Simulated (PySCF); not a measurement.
The cost of calculations on C3H4ClN

C3H4ClN (SMILES CC(Cl)C#N) has 9 atoms, and is taken here as neutral and with spin multiplicity 1. An NMR calculation at the PBE0/pcSseg-2 level (243 basis functions) needed 39 s in PySCF, on 1 thread of an Arm Neoverse N1. Every run below took under a minute.

Neighbour distances: C–Cl 1.79 Å, C–N 1.15 Å, C–C 1.46 to 1.52 Å, C–H 1.09 Å. NMR calculations, run with PySCF 2.14.0 (with in-house routines). Settings: pcSseg-2 (243 functions); density fitting. Hardware for each run: 1 thread of an Arm Neoverse N1.

Method   Mean C shielding (ppm)  Mean H shielding (ppm)  HOMO–LUMO gap (eV)  Wall time  Notes
KT3      119.9                   29.19                   6.02                47 s
B97-2    120.0                   29.27                   8.09                36 s
PBE0     119.9                   29.17                   8.43                39 s       also field gradients
ωB97X-D  120.0                   29.31                   12.17               45 s

With matching settings and hardware, ωB97X-D took about as long as KT3. No ratio to KT3 is drawn for PBE0, since the runs differ in settings.

Each time is the wall time of a single run on a shared host, where other jobs can slow it. The results hold for the settings shown, and need not be converged.
